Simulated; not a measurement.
# What r²SCAN and CCSD(T) cost for CCuP

CCuP (SMILES P#[C][Cu]) has 3 atoms, and is taken here as neutral and with spin multiplicity 1. A run at the CCSD(T)/def2-TZVPP level (137 basis functions) finished in 17 s, on 1 thread of an AMD EPYC 7R43 (Zen 3). Every run below took under a minute.

Neighbour distances: Cu–C 1.83 Å, C–P 1.56 Å. Single points, computed with an electronic-structure code. Hardware for each run: 1 thread of an AMD EPYC 7R43 (Zen 3).

| Method | Basis | Energy (hartree) | Correlation energy (hartree) | HOMO–LUMO gap (eV) | Dipole (D) | Wall time | Notes |
| --- | --- | --- | --- | --- | --- | --- | --- |
| PBE0 | def2-TZVPD (128 functions) | −2019.51661 | – | 4.38 | 4.41 | 6.0 s | also forces |
| CCSD(T) | def2-TZVPP (137 functions) | −2018.58655 | −1.09259 | – | – | 17 s | 11 frozen orbitals |

No cost ratio is given, since the runs differ in settings.

Another geometry was used too. Neighbour distances: Cu–C 1.87 Å, C–P 1.56 Å. Single point, run with an electronic-structure code. Settings: def2-SVP (63 functions); no search from other starts. r²SCAN-D4 took 1.6 s on 1 thread of an AMD EPYC 7R43 (Zen 3). Result: energy −2019.47312 hartree.

The CCSD(T)/def2-TZVPP run was launched with `dft run input.yaml --threads 1 --pin off --max-ram 2610MiB --events-out events.jsonl --progress --plain --runs-dir runs`.

Times are wall-clock times, each measured once on a shared host, where other jobs can slow it. The times of the program are those of a development build of December 2026. Unless noted, its times include a search for a lower state from other starts. The results hold for the settings shown, and need not be converged.
